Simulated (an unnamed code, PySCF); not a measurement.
# C7H5ClO: results and run times by method

C7H5ClO (SMILES O=c1cccccc1Cl) has 14 atoms, and is taken here as neutral and with spin multiplicity 1. A run at the CCSD(T)/def2-SVP level (155 basis functions) needed 59 s in the unnamed code, on 4 threads of an Arm Neoverse V1.

Neighbour distances: C–Cl 1.74 Å, C–O 1.22 Å, C–C 1.36 to 1.49 Å, C–H 1.09 Å. Single points, run with the unnamed code. Hardware for each run: 4 threads of an Arm Neoverse V1.

| Method | Basis | Energy (hartree) | Correlation energy (hartree) | Wall time | Notes |
| --- | --- | --- | --- | --- | --- |
| MP2 | def2-TZVPP (360 functions) | −803.94558 | −1.51022 | 19 s | 13 frozen orbitals |
| CCSD(T) | def2-SVP (155 functions) | −803.21214 | −1.32065 | 59 s | 13 frozen orbitals |

No ratio is drawn from the two times, since the runs differ in settings.

Another geometry was used too. Neighbour distances: C–Cl 1.72 Å, C–O 1.22 Å, C–C 1.35 to 1.48 Å, C–H 1.08 Å. NMR calculation, run with PySCF 2.14.0 (with in-house routines). Settings: pcSseg-1 (185 functions); density fitting; PBE0. Result: mean C shielding 36.3 ppm, mean H shielding 24.33 ppm, HOMO–LUMO gap 4.38 eV.

Neighbour distances: C–Cl 1.72 Å, C–O 1.22 Å, C–C 1.35 to 1.48 Å, C–H 1.08 Å. Single point, computed with the unnamed code. Settings: def2-SVP (155 functions); no search from other starts. r²SCAN-D4 took 2.5 s on 4 threads of an Arm Neoverse V1. Result: energy −804.51784 hartree.

The CCSD(T)/def2-SVP run was launched with `dft run input.yaml --threads 4 --pin off --max-ram 7830MiB --events-out events.jsonl --progress --plain --runs-dir runs`.

Times are wall-clock times, each measured once on a host shared with other jobs, which makes it rough. The unnamed code was a development build of December 2026, and later builds may differ in speed. Unless noted, its times include a search for a lower state from other starts. The results hold for the settings shown, and need not be converged.
